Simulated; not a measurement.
# Timings for CHBeGeO: HF and r²SCAN

CHBeGeO has 5 atoms, and is taken here with a charge of +1 and with spin multiplicity 1. A run at the r²SCAN-D4/def2-SVP level (74 basis functions) took 2.0 s, on 2 threads of an Intel Xeon at 2.5 GHz (Skylake/Cascade Lake). Every run below took under ten seconds.

Neighbour distances include: Ge–O 1.73 Å, Ge–C 2.30 Å, Be–Ge 2.66 Å, C–O 1.40 Å. Single points, computed with an electronic-structure code. Each run used 2 threads of an Intel Xeon at 2.5 GHz (Skylake/Cascade Lake).

| Method | Basis | Energy (hartree) | Wall time | Notes |
| --- | --- | --- | --- | --- |
| r²SCAN-D4 | def2-SVP (74 functions) | −2204.85274 | 2.0 s | no search from other starts |
| HF | STO-3G (34 functions) | −2177.70674 | 0.53 s |  |

No ratio is drawn from the two times, since the runs differ in settings.

The r²SCAN-D4/def2-SVP run was launched with `dft run input.yaml --threads 2 --pin off --max-ram 4350MiB --events-out events.jsonl --progress --plain --runs-dir runs`.

Each time is the wall time of a single run on a shared host, where other jobs can slow it. The program was a development build of December 2026, and later builds may differ in speed. Unless noted, its times include a search for a lower state from other starts. The results hold for the settings shown, and need not be converged.
